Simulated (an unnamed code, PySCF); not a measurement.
# C3H10Si4: results and run times by method

C3H10Si4 (SMILES C#C[SiH]1[SiH2][SiH](C)[SiH2]1) has 17 atoms, and is taken here as neutral and with spin multiplicity 1. A run at the CCSD(T)/def2-SVP level (164 basis functions) finished in 47 s in the unnamed code, on 2 threads of an Intel Xeon at 2.7 GHz.

Neighbour distances include: Si–Si 2.37 Å, Si–C 1.84 to 1.90 Å, C–C 1.23 Å, Si–H 1.50 to 1.51 Å. Single points, computed with the unnamed code. Each run used 2 threads of an Intel Xeon at 2.7 GHz.
- MP2 (def2-TZVPP, 401 functions; 23 frozen orbitals): 30 s; energy −1276.14585 hartree, correlation energy −0.96528 hartree
- CCSD(T) (def2-SVP, 164 functions; 23 frozen orbitals): 47 s; energy −1275.55255 hartree, correlation energy −0.90876 hartree

No ratio is drawn from the two times, since the runs differ in settings.

Another geometry was used too. Neighbour distances include: Si–Si 2.32 to 2.45 Å, Si–C 1.88 to 1.89 Å, C–C 1.21 Å, Si–H 1.47 to 1.55 Å. The geometry need not be a minimum. NMR calculation, run with PySCF 2.14.0 (with in-house routines). Settings: pcSseg-1 (197 functions); density fitting; PBE0. Result: mean C shielding 121.1 ppm, mean H shielding 27.93 ppm, HOMO–LUMO gap 5.28 eV.

Another geometry was used too. Neighbour distances include: Si–Si 2.36 to 2.37 Å, Si–C 1.85 to 1.91 Å, C–C 1.20 Å, Si–H 1.47 to 1.48 Å. Single point, computed with the unnamed code. Settings: def2-SVP (164 functions); no search from other starts. r²SCAN-D4 took 4.2 s on 2 threads of an Intel Xeon at 2.7 GHz. Result: energy −1277.61535 hartree.

The CCSD(T)/def2-SVP run was launched with `dft run input.yaml --threads 2 --pin off --max-ram 5220MiB --events-out events.jsonl --progress --plain --runs-dir runs`.

Each time is the wall time of a single run on a shared host, where other jobs can slow it. The unnamed code was a development build of December 2026, and later builds may differ in speed. Unless noted, its times include a search for a lower state from other starts. The results hold for the settings shown, and need not be converged.
